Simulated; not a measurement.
# What PBE and CCSD(T) cost for CuHO

CuHO has 3 atoms, and is taken here with a charge of +1 and with spin multiplicity 4, which need not be its ground state. A run at the CCSD(T)/def2-QZVPP level (187 basis functions) finished in 32 s, on one NVIDIA H100 GPU and 2 threads of an AMD EPYC 7R13 (Zen 3).

Neighbour distances: Cu–O 1.79 Å, O–H 0.96 Å. Single points, computed with an electronic-structure code.

| Method | Basis | Energy (hartree) | Correlation energy (hartree) | Wall time | Hardware | Notes |
| --- | --- | --- | --- | --- | --- | --- |
| LDA | def2-SVP (50 functions) | −1712.22281 | – | 4.8 s | 1 thread, Arm Neoverse V1 | unrestricted |
| PBE | def2-SVP (50 functions) | −1715.22951 | – | 13 s | 1 thread, Arm Neoverse V1 | unrestricted |
| r²SCAN | def2-SVP (50 functions) | −1715.51371 | – | 35 s | 1 thread, Arm Neoverse V1 | unrestricted |
| HF | def2-SVP (50 functions) | −1713.74623 | – | 3.7 s | 1 thread, Arm Neoverse V1 | unrestricted |
| B3LYP | def2-SVP (50 functions) | −1715.60285 | – | 7.0 s | 1 thread, Arm Neoverse V1 | unrestricted |
| PBE0 | def2-SVP (50 functions) | −1715.23738 | – | 5.0 s | 1 thread, Arm Neoverse V1 | unrestricted |
| ωB97M-V | def2-SVP (50 functions) | −1715.43822 | – | 23 s | 1 thread, Arm Neoverse V1 | unrestricted |
| B2PLYP | def2-SVP (50 functions) | −1715.15549 | – | 8.5 s | 1 thread, Arm Neoverse V1 | 10 frozen orbitals; unrestricted |
| MP2 | def2-SVP (50 functions) | −1714.08545 | −0.34623 | 9.5 s | 1 thread, Arm Neoverse V1 | 10 frozen orbitals; restricted open-shell; also forces |
| RPA@PBE | def2-SVP (50 functions) | −1714.26057 | −0.68345 | 16 s | 1 thread, Arm Neoverse V1 | 10 frozen orbitals; unrestricted |
| CCSD(T) | def2-SVP (50 functions) | −1714.10765 | −0.36143 | 34 s | 1 thread, Arm Neoverse V1 | 10 frozen orbitals; unrestricted |
| CCSD(T) | def2-QZVPP (187 functions) | −1714.74114 | −0.61188 | 32 s | 1 × NVIDIA H100 + 2 threads, AMD EPYC 7R13 (Zen 3) | 10 frozen orbitals; unrestricted |
| CCSDT(Q) | def2-SVP (50 functions) | −1714.10885 | −0.36261 | 3.0 min | 1 thread, Arm Neoverse V1 | 10 frozen orbitals; unrestricted |

No ratio to PBE/def2-SVP is drawn for the higher levels, because of different hardware or settings or searches for a lower state. CCSDT(Q)/def2-SVP lies 1.20 millihartree below CCSD(T)/def2-SVP.

The CCSD(T)/def2-QZVPP run was launched with `dft run in.yaml --threads 2 --pin off --events-out ev --progress --plain --max-ram 24576MiB --backend cuda --devices 0, --max-vram 18GiB`.

Each time is the wall time of a single run on a shared host, where other jobs can slow it. Other jobs may have used the GPU too. The program was a development build of December 2026, and later builds may differ in speed. Unless noted, its times include a search for a lower state from other starts. The results hold for the settings shown, and need not be converged.
